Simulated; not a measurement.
C2H3ClF2O: results and run times by method

C2H3ClF2O (SMILES COC(F)(F)Cl) has 9 atoms, and is taken here as neutral and with spin multiplicity 1. A run at the CCSD(T)/def2-TZVPP level (239 basis functions) took 3.9 min, on 4 threads of an Arm Neoverse V1. Every run below took under five minutes.

Neighbour distances: C–Cl 1.76 Å, C–F 1.35 Å, C–O 1.34 to 1.43 Å, C–H 1.09 Å. Single points, computed with an electronic-structure code. Each run used 4 threads of an Arm Neoverse V1.

Method     Basis                       Energy (hartree)  Correlation energy (hartree)  HOMO–LUMO gap (eV)  Dipole (D)  Wall time  Notes
BLYP-D4    def2-TZVPP (239 functions)  −813.23902        –                             6.89                –           2.0 s
revPBE-D4  def2-TZVPP (239 functions)  −813.11017        –                             6.96                –           2.2 s
B97M-V     def2-TZVPP (239 functions)  −813.07661        –                             7.86                –           9.0 s
r²SCAN-D4  def2-TZVPP (239 functions)  −813.10085        –                             7.59                2.27        5.0 s      also forces
HF         pcseg-2 (226 functions)     −810.86277        –                             –                   2.41        1.1 s      density fitting; also forces
BHLYP-D4   def2-TZVPP (239 functions)  −813.13638        –                             12.51               –           3.0 s
HSE06-D4   def2-TZVPP (239 functions)  −812.76101        –                             8.97                –           3.2 s
PBE0-D4    def2-TZVPP (239 functions)  −812.78447        –                             9.77                –           3.0 s
PBE-QIDH   def2-TZVPP (239 functions)  −812.64953        –                             –                   –           6.0 s      10 frozen orbitals
MP2        def2-QZVPP (445 functions)  −812.26868        −1.36058                      –                   –           22 s       10 frozen orbitals
RPA@PBE    def2-TZVPP (239 functions)  −812.74016        −1.93627                      –                   –           5.5 s      10 frozen orbitals
CCSD(T)    def2-TZVPP (239 functions)  −812.20832        −1.32840                      –                   –           3.9 min    10 frozen orbitals

With matching settings and hardware, PBE-QIDH/def2-TZVPP took about 3.0 times as long as BLYP-D4/def2-TZVPP, RPA@PBE/def2-TZVPP about 2.7 times and CCSD(T)/def2-TZVPP about 120 times. No ratio to BLYP-D4/def2-TZVPP is drawn for r²SCAN-D4/def2-TZVPP or MP2/def2-QZVPP, since the runs differ in settings.

The CCSD(T)/def2-TZVPP run was launched with:
    dft run in.yaml --threads 4 --pin off --events-out ev --progress --plain --max-ram 10444MiB

Times are wall-clock times, each measured once on a shared host, where other jobs can slow it. The program was a development build of December 2026, and later builds may differ in speed. Unless noted, its times include a search for a lower state from other starts. The results hold for the settings shown, and need not be converged.
